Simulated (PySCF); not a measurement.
# C8H9N at 2 levels of theory: results, times and hardware

C8H9N (SMILES C1=CC2C3C=CC1NC23) has 18 atoms, and is taken here as neutral and with spin multiplicity 1. An NMR calculation at the PBE0/pcSseg-1 level (198 basis functions) needed 30 s in PySCF, on 1 thread of an Arm Neoverse V1. Every run below took under a minute.

Neighbour distances: C–N 1.43 to 1.47 Å, C–C 1.34 to 1.57 Å, N–H 1.02 Å, C–H 1.09 to 1.10 Å. NMR calculations, computed with PySCF 2.14.0 (with in-house routines). Settings: pcSseg-1 (198 functions); density fitting. Each one ran with 1 thread of an Arm Neoverse V1.

| Method | Mean C shielding (ppm) | Mean H shielding (ppm) | HOMO–LUMO gap (eV) | Wall time |
| --- | --- | --- | --- | --- |
| LC-ωPBE | 105.1 | 27.61 | 11.23 | 58 s |
| PBE0 | 102.1 | 27.51 | 6.34 | 30 s |

Times are wall-clock times, each measured once on a host shared with other jobs, which makes it rough. The results hold for the settings shown, and need not be converged.
